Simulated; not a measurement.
Timings for InSi2HCl2: HF and r²SCAN

InSi2HCl2 has 6 atoms, and is taken here as neutral and with spin multiplicity 1. A run at the r²SCAN-D4/def2-SVP level (103 basis functions) finished in 8.1 s, on 1 thread of an AMD EPYC (Zen 3). Every run below took under ten seconds.

Neighbour distances include: In–Cl 2.63 Å, In–Si 3.03 to 3.15 Å, Si–Cl 2.16 to 2.34 Å, Si–Si 2.23 Å. Single points, computed with an electronic-structure code. Hardware for each run: 1 thread of an AMD EPYC (Zen 3).

Method     Basis                     Energy (hartree)  HOMO–LUMO gap (eV)  Wall time  Notes
r²SCAN-D4  def2-SVP (103 functions)  −1689.67709       2.18                8.1 s      no search from other starts; core potential
HF         STO-3G (64 functions)     −7163.82817       –                   3.6 s

No cost ratio is given, since the runs differ in settings.

The r²SCAN-D4/def2-SVP run was launched with:
    dft run input.yaml --threads 1 --pin off --max-ram 2610MiB --events-out events.jsonl --progress --plain --runs-dir runs

Times are wall-clock times, each measured once on a host shared with other jobs, which makes it rough. The program was a development build of December 2026, and later builds may differ in speed. Unless noted, its times include a search for a lower state from other starts. The results hold for the settings shown, and need not be converged.
